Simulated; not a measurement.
# What PBE and r²SCAN cost for B9N9S

The system is a slab of composition B9N9S. A relaxation of the atoms at the r²SCAN-D3(BJ) level (19 atoms, 2×2×1 k mesh) needed 2.7 min, on 4 threads of an AMD EPYC 9R14 (Zen 4).

Starting cell: 19 atoms, edges of 7.530, 7.530 and 11.000 Å, angles of 90°, 90° and 120°. Relaxation of the atoms, computed with an electronic-structure code. Settings: plane waves to 500 eV with PAW; a 2×2×1 k mesh; spin-polarised. r²SCAN-D3(BJ) took 2.7 min on 4 threads of an AMD EPYC 9R14 (Zen 4). Result: gap 3.44 eV.

Another structure of this composition, at the start: 19 atoms, edges of 7.530, 7.530 and 13.000 Å, angles of 90°, 90° and 120°. Relaxation of the atoms, run with an electronic-structure code. Settings: plane waves to 420 eV with PAW; a 2×2×1 k mesh; spin-polarised. PBE-D3(BJ) took 57 s on 2 threads of an Arm Neoverse V2. Result: gap 2.99 eV.

The r²SCAN-D3(BJ) run was launched with `dft run input.yaml --threads 4 --pin off --max-ram 10240MiB --backend cpu --events-out ev --progress --plain --runs-dir out`.

Each time is the wall time of a single run on a host shared with other jobs, which makes it rough. The program was a development build of December 2026, and later builds may differ in speed. Gaps lie between the cell's highest filled and lowest empty level on the k mesh. Some runs may not have reached the lowest state. Results belong to these settings; their convergence is not shown here.
